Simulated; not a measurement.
HfS3 at 2 levels of theory: results, times and hardware

The system is a crystal of composition HfS3. A relaxation of cell and atoms at the r²SCAN level (4 atoms, 4×4×4 k mesh) needed 19 s, on 1 thread of an Arm Neoverse V2. Every run below took under a minute.

Starting cell: 4 atoms, space group Pm-3m, edges of 4.364 Å, angles of 90°, 20.77 Å³ per atom. Relaxations of cell and atoms, run with an electronic-structure code. Settings: a 4×4×4 k mesh; no spin polarisation.

Method  Basis        Relaxed volume (Å³/atom)  Gap (eV)  Wall time  Hardware
PBE     PAW, 420 eV  17.07                     none      4.3 s      1 thread, Intel Xeon 6975P-C (Granite Rapids)
r²SCAN  PAW, 500 eV  17.04                     none      19 s       1 thread, Arm Neoverse V2

No ratio is drawn from the two times, since the runs differ in hardware and settings.

The r²SCAN run was launched with:
    dft run input.yaml --threads 1 --pin off --max-ram 3072MiB --backend cpu --events-out ev --progress --plain --runs-dir out

Times are wall-clock times, each measured once on a host shared with other jobs, which makes it rough. The program was a development build of December 2026, and later builds may differ in speed. Results belong to these settings; their convergence is not shown here.
